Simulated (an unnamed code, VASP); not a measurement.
# Timings for Pt5Ga3: PBE and r²SCAN

The system is a crystal of composition Pt5Ga3. A run at the r²SCAN level (8 atoms, 6×6×8 k mesh) finished in 18 min in VASP, with 1 MPI rank on an Intel Xeon.

Starting cell: 8 atoms, space group Cmmm, edges of 5.542, 5.542 and 3.993 Å, angles of 90°, 90° and 94°, 15.29 Å³ per atom. Relaxation of cell and atoms, computed with the unnamed code. Further output: fields on a grid. Settings: plane waves to 420 eV with PAW; a 6×6×10 k mesh; no spin polarisation; PBE. Result: relaxed volume 15.30 Å³/atom, no gap.

Another cell: 8 atoms, space group Cmmm, edges of 5.507, 5.507 and 3.972 Å, angles of 90°, 90° and 85.6°, 15.01 Å³ per atom. Single point with forces and stress, run with VASP 6.6.1. Settings: plane waves to 550 eV with PAW (Ga_d, Pt); a 6×6×8 k mesh; no spin polarisation. r²SCAN took 18 min with 1 MPI rank on an Intel Xeon. Result: no gap, pressure −2.2 GPa, largest force 1.259 eV/Å.

The forces show that the atoms are well away from equilibrium. The time of r²SCAN includes a first step with PBE, which took 5.6 min.

Each step of the r²SCAN run was launched with `mpirun -np 1 vasp_std > vasp.out`.

Each time is the wall time of a single run on a host shared with other jobs, which makes it rough. The unnamed code was a development build of December 2026. The results hold for the settings shown, and need not be converged.
